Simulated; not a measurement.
# Timings for C5H6F2O: HF and r²SCAN

C5H6F2O (SMILES FC1CC12COC2F) has 14 atoms, and is taken here as neutral and with spin multiplicity 1. A run at the r²SCAN-D4/def2-SVP level (142 basis functions) finished in 1.9 s, on 4 threads of an Arm Neoverse V1. Every run below took under ten seconds.

Neighbour distances: C–F 1.36 to 1.37 Å, C–O 1.40 to 1.44 Å, C–C 1.49 to 1.52 Å, C–H 1.08 to 1.10 Å. Single points, run with an electronic-structure code. Each run used 4 threads of an Arm Neoverse V1.
- r²SCAN-D4 (def2-SVP, 142 functions; no search from other starts): 1.9 s; energy −468.38522 hartree
- HF (STO-3G, 46 functions): 0.20 s; energy −460.38478 hartree

No ratio is drawn from the two times, since the runs differ in settings.

The r²SCAN-D4/def2-SVP run was launched with `dft run input.yaml --threads 4 --pin off --max-ram 7830MiB --events-out events.jsonl --progress --plain --runs-dir runs`.

Times are wall-clock times, each measured once on a shared host, where other jobs can slow it. The program was a development build of December 2026, and later builds may differ in speed. Unless noted, its times include a search for a lower state from other starts. The results hold for the settings shown, and need not be converged.
